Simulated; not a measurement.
# The cost of calculations on C4H5BO2

C4H5BO2 (SMILES Bc1cocc1O) has 12 atoms, and is taken here as neutral and with spin multiplicity 1. A run at the CCSD(T)/def2-SVP level (123 basis functions) needed 55 s, on 2 threads of an Intel Xeon at 2.5 GHz (Skylake/Cascade Lake). Every run below took under a minute.

Neighbour distances include: C–O 1.32 to 1.37 Å, C–C 1.36 to 1.45 Å, B–C 1.51 Å, O–H 0.97 Å. Single points, run with an electronic-structure code. Each run used 2 threads of an Intel Xeon at 2.5 GHz (Skylake/Cascade Lake).

| Method | Basis | Energy (hartree) | Correlation energy (hartree) | Wall time | Notes |
| --- | --- | --- | --- | --- | --- |
| MP2 | def2-TZVPP (287 functions) | −330.06519 | −1.19119 | 33 s | 7 frozen orbitals |
| CCSD(T) | def2-SVP (123 functions) | −329.53238 | −1.03849 | 55 s | 7 frozen orbitals |

No cost ratio is given, since the runs differ in settings.

Another geometry was used too. Neighbour distances include: C–O 1.33 to 1.36 Å, C–C 1.36 to 1.44 Å, B–C 1.52 Å, O–H 0.97 Å. Single point, run with an electronic-structure code. Settings: def2-SVP (123 functions); no search from other starts. r²SCAN-D4 took 9.4 s on 2 threads of an Intel Xeon at 2.5 GHz (Skylake/Cascade Lake). Result: energy −330.25635 hartree, HOMO–LUMO gap 3.04 eV.

The CCSD(T)/def2-SVP run was launched with `dft run input.yaml --threads 2 --pin off --max-ram 5220MiB --events-out events.jsonl --progress --plain --runs-dir runs`.

Times are wall-clock times, each measured once on a shared host, where other jobs can slow it. The times of the program are those of a development build of December 2026. Unless noted, its times include a search for a lower state from other starts. The results hold for the settings shown, and need not be converged.
